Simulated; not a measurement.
# Timings for C2H10AlNOSi: BLYP and B3LYP

C2H10AlNOSi (SMILES CN[SiH]([AlH2])CO) has 16 atoms, and is taken here as neutral and with spin multiplicity 1. A geometry optimisation at the B3LYP-D4/STO-3G level (48 basis functions) took 96 s, on 1 thread of an Arm Neoverse V2. Every run below took under five minutes.

Neighbour distances at the start include: Al–Si 2.39 Å, Si–N 1.82 Å, Si–C 1.84 Å, C–O 1.42 Å. Geometry optimisations, run with an electronic-structure code. Settings: STO-3G (48 functions).
- BLYP-D4: 2.1 min on 1 thread of an Arm Neoverse V1; energy −734.95330 hartree, dipole 1.80 D
- B3LYP-D4 (no search from other starts): 96 s on 1 thread of an Arm Neoverse V2; energy −735.14488 hartree, dipole 1.87 D

No cost ratio is given, since the runs differ in hardware and settings.

The B3LYP-D4 run was launched with `dft run input.yaml --threads 1 --pin off --max-ram 2048MiB --backend cpu --events-out ev --progress --plain --runs-dir out`.

Times are wall-clock times, each measured once on a shared host, where other jobs can slow it. The program was a development build of December 2026, and later builds may differ in speed. Unless noted, its times include a search for a lower state from other starts. The results hold for the settings shown, and need not be converged.
